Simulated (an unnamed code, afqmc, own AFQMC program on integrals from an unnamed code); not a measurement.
# The cost of calculations on WCl

WCl has 2 atoms, and is taken here as neutral and with spin multiplicity 2.

Neighbour distances: W–Cl 2.24 Å. The geometry need not be a minimum. Single points, computed with the unnamed code. Settings: core potential.

| Method | Basis | Energy (hartree) | Correlation energy (hartree) | Wall time | Hardware | Notes |
| --- | --- | --- | --- | --- | --- | --- |
| PBE | def2-TZVPP (98 functions) | −527.03941 | – | 26 s | 1 × NVIDIA H100 + 2 threads, AMD EPYC 7R13 (Zen 3) | unrestricted |
| B97M-V | def2-TZVPP (98 functions) | −527.06004 | – | 21 s | 1 × NVIDIA H100 + 2 threads, AMD EPYC 7R13 (Zen 3) | unrestricted |
| r²SCAN | def2-TZVPP (98 functions) | −527.20418 | – | 35 s | 1 × NVIDIA H100 + 2 threads, AMD EPYC 7R13 (Zen 3) | unrestricted |
| HF | def2-TZVPP (98 functions) | −525.85791 | – | 33 s | 1 thread, AMD EPYC 7R13 (Zen 3) | unrestricted |
| B3LYP | def2-TZVPP (98 functions) | −527.23112 | – | 17 s | 1 × NVIDIA H100 + 2 threads, AMD EPYC 7R13 (Zen 3) | unrestricted |
| PBE0 | def2-TZVPP (98 functions) | −527.02979 | – | 27 s | 1 × NVIDIA H100 + 2 threads, AMD EPYC 7R13 (Zen 3) | unrestricted |
| ωB97M-V | def2-TZVPP (98 functions) | −527.07283 | – | 30 s | 1 × NVIDIA H100 + 2 threads, AMD EPYC 7R13 (Zen 3) | unrestricted |
| B2PLYP | def2-TZVPP (98 functions) | −526.86391 | – | 18 s | 1 × NVIDIA H100 + 2 threads, AMD EPYC 7R13 (Zen 3) | 9 frozen orbitals; unrestricted |
| MP2 | def2-SVP (50 functions) | −525.99768 | −0.36297 | 5.5 s | 1 thread, Arm Neoverse V2 | 5 frozen orbitals; restricted open-shell |
| RPA@PBE | def2-TZVPP (98 functions) | −526.36526 | −0.54833 | 19 s | 1 × NVIDIA H100 + 2 threads, AMD EPYC 7R13 (Zen 3) | 9 frozen orbitals; unrestricted |
| CCSD | def2-SVPD (62 functions) | −525.92174 | −0.27920 | 2.3 min | 1 thread, Arm Neoverse V2 | 9 frozen orbitals; restricted open-shell |

No ratio to PBE/def2-TZVPP is drawn for the higher levels, because of different hardware or settings or searches for a lower state. ⟨S²⟩ of the unrestricted determinant reaches 2.63, against 0.75 for a pure spin state. A busy host probably lengthened several of these runs.

The geometry is the same as above. Single point, computed with afqmc (an in-house AFQMC program). Settings: def2-SVP (50 functions); restricted open-shell; 13 correlated electrons; integrals made beforehand. AFQMC/HF (phaseless, with the HF trial state; statistical error 2.42 millihartree) result: energy −525.90328 hartree.

The AFQMC/HF/def2-SVP run was launched with `afqmc ham --method phaseless --trial hf --walkers 120 --populations 1 --least-time 40 --time-step 0.005 --steps-per-block 20 --equilibration-blocks 160 --max-blocks 600 --target-error 0.00129 --factor-cut 1e-05 --start spin_pure --seed 6507 --taylor-order 6`.

Each time is the wall time of a single run on a host shared with other jobs, which makes it rough. Other jobs may have used the GPU too. The times of the unnamed code are those of a development build of December 2026. Unless noted, its times include a search for a lower state from other starts. The results hold for the settings shown, and need not be converged.
